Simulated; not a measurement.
How long does CCSD(T) take for CH3ClF2Si2?

CH3ClF2Si2 (SMILES F[Si](F)(Cl)C=[SiH2]) has 9 atoms, and is taken here as neutral and with spin multiplicity 1. A run at the CCSD(T)/def2-SVP level (111 basis functions) took 11 s, on 2 threads of an Intel Xeon Platinum 8488C (Sapphire Rapids). Every run below took under a minute.

Neighbour distances include: Si–Cl 2.06 Å, Si–F 1.60 Å, Si–C 1.72 to 1.81 Å, Si–H 1.48 Å. Single points, computed with an electronic-structure code. Hardware for each run: 2 threads of an Intel Xeon Platinum 8488C (Sapphire Rapids).

Method   Basis                       Energy (hartree)  Correlation energy (hartree)  HOMO–LUMO gap (eV)  Dipole (D)  Wall time  Notes
PBE0     def2-SVPD (165 functions)   −1277.80475       –                             5.35                4.20        5.1 s      also forces
MP2      def2-TZVPP (261 functions)  −1277.23829       −1.07726                      –                   –           7.5 s      18 frozen orbitals
CCSD(T)  def2-SVP (111 functions)    −1276.36385       −0.88103                      –                   –           11 s       18 frozen orbitals

No ratio to PBE0/def2-SVPD is drawn for MP2/def2-TZVPP or CCSD(T)/def2-SVP, since the runs differ in settings.

Another geometry was used too. Neighbour distances include: Si–Cl 2.01 Å, Si–F 1.60 to 1.61 Å, Si–C 1.77 to 1.84 Å, Si–H 1.46 Å. Single point, run with an electronic-structure code. Settings: def2-SVP (111 functions); no search from other starts. r²SCAN-D4 took 2.2 s on 2 threads of an Intel Xeon Platinum 8488C (Sapphire Rapids). Result: energy −1278.21909 hartree, HOMO–LUMO gap 3.63 eV.

The CCSD(T)/def2-SVP run was launched with:
    dft run input.yaml --threads 2 --pin off --max-ram 4350MiB --events-out events.jsonl --progress --plain --runs-dir runs

Times are wall-clock times, each measured once on a host shared with other jobs, which makes it rough. The program was a development build of December 2026, and later builds may differ in speed. Unless noted, its times include a search for a lower state from other starts. The results hold for the settings shown, and need not be converged.
